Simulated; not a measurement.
# HfGe3 at 3 levels of theory: results, times and hardware

The system is a crystal of composition HfGe3. A run at the HSE06 level (4 atoms, 6×6×6 k mesh) needed 78 s, on 2 threads of an Arm Neoverse V2.

Cell: 4 atoms, space group Pm-3m, edges of 4.189 Å, angles of 90°, 18.38 Å³ per atom. Single points with forces and stress, run with an electronic-structure code. Settings: no spin polarisation. Hardware for each run: 2 threads of an Arm Neoverse V2.

| Method | Basis | k mesh | Gap (eV) | Pressure (GPa) | Wall time | Notes |
| --- | --- | --- | --- | --- | --- | --- |
| PBE | PAW, 420 eV | 8×8×8 | none | 0.0 | 3.1 s |  |
| r²SCAN | PAW, 500 eV | 8×8×8 | none | −2.8 | 8.1 s | also populations and fields on a grid |
| HSE06 | PAW, 420 eV | 6×6×6 | none | −2.5 | 78 s | also populations and fields on a grid |

No ratio to PBE is drawn for r²SCAN or HSE06, since the runs differ in settings.

The HSE06 run was launched with `dft run input.yaml --threads 2 --pin off --max-ram 2662MiB --backend cpu --events-out ev --progress --plain --runs-dir out`.

Each time is the wall time of a single run on a host shared with other jobs, which makes it rough. The times of the program are those of a development build of December 2026. Results belong to these settings; their convergence is not shown here.
